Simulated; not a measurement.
# The cost of calculations on CuAl5Se8

The system is a crystal of composition CuAl5Se8. A run at the r²SCAN level (14 atoms, 5×5×5 k mesh) needed 87 s, on 1 thread of an Arm Neoverse V2.

Cell: 14 atoms, space group F-43m, edges of 7.453 Å, angles of 60°, 20.91 Å³ per atom. Single points with forces, stress, populations, fields on a grid and field gradients, computed with an electronic-structure code. Settings: a 5×5×5 k mesh; no spin polarisation. Each run used 1 thread of an Arm Neoverse V2.

| Method | Basis | Gap (eV) | Pressure (GPa) | Largest force (eV/Å) | Wall time |
| --- | --- | --- | --- | --- | --- |
| PBE | PAW, 420 eV | 0.65 | 1.9 | 0.088 | 47 s |
| r²SCAN | PAW, 500 eV | 1.12 | 0.1 | 0.033 | 87 s |

No cost ratio is given, since the runs differ in settings.

The r²SCAN run was launched with `dft run input.yaml --threads 1 --pin off --max-ram 2560MiB --backend cpu --events-out ev --progress --plain --runs-dir out`.

Each time is the wall time of a single run on a host shared with other jobs, which makes it rough. The program was a development build of December 2026, and later builds may differ in speed. Gaps are read on the k mesh, which can miss the band edges. The results hold for the settings shown, and need not be converged.
